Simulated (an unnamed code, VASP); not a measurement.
The cost of calculations on SnICl

The system is a slab of composition SnICl. A run at the HSE06 level (3 atoms, 6×6×1 k mesh) took 3.7 min in the unnamed code, on 4 threads of an Arm Neoverse V2.

Cell: 3 atoms, edges of 4.226, 4.226 and 30.459 Å, angles of 90°, 90° and 120°. Single points with forces, stress and bands on a path, run with the unnamed code. Settings: no spin polarisation. Each one ran with 4 threads of an Arm Neoverse V2.

Method  Basis        k mesh   Gap (eV)  Largest force (eV/Å)  Wall time  Notes
PBE     PAW, 420 eV  12×12×1  2.52      0.082                 10 s       also fields on a grid
r²SCAN  PAW, 500 eV  12×12×1  2.72      0.002                 17 s
HSE06   PAW, 420 eV  6×6×1    3.20      0.062                 3.7 min
PBE0    PAW, 420 eV  6×6×1    3.88      0.065                 3.7 min

No ratio to PBE is drawn for r²SCAN, HSE06 or PBE0, since the runs differ in settings.

The cell is the same as above. Single points with forces and stress, computed with VASP 6.6.1. Settings: no spin polarisation. Each run used 1 MPI rank on an AMD EPYC (Zen 5).

Method  Basis                      k mesh   Gap (eV)  Largest force (eV/Å)  Notes
PBE     PAW (Cl, I, Sn_d), 400 eV  12×12×1  2.52      0.084                 also fields on a grid
r²SCAN  PAW (Cl, I, Sn_d), 440 eV  6×6×1    2.72      0.005
HSE06   PAW (Cl, I, Sn_d), 400 eV  6×6×1    3.20      0.061                 also fields on a grid

Another structure of this composition, at the start: 3 atoms, edges of 4.271, 4.271 and 30.459 Å, angles of 90°, 90° and 120°. Relaxations of the atoms and part of the cell, run with the unnamed code. Settings: a 6×6×1 k mesh; no spin polarisation. Each run used 4 threads of an Arm Neoverse V2.

Method  Basis        Gap (eV)  Wall time
PBEsol  PAW, 420 eV  2.36      12 s
r²SCAN  PAW, 500 eV  2.72      38 s

No ratio is drawn from the two times, since the runs differ in settings.

The HSE06 (unnamed code) run was launched with:
    dft run input.yaml --threads 4 --pin off --max-ram 5529MiB --backend cpu --events-out ev --progress --plain --runs-dir out

Times are wall-clock times, each measured once on a host shared with other jobs, which makes it rough. The unnamed code was a development build of December 2026, and later builds may differ in speed. Gaps lie between the cell's highest filled and lowest empty level on the k mesh. Results belong to these settings; their convergence is not shown here.
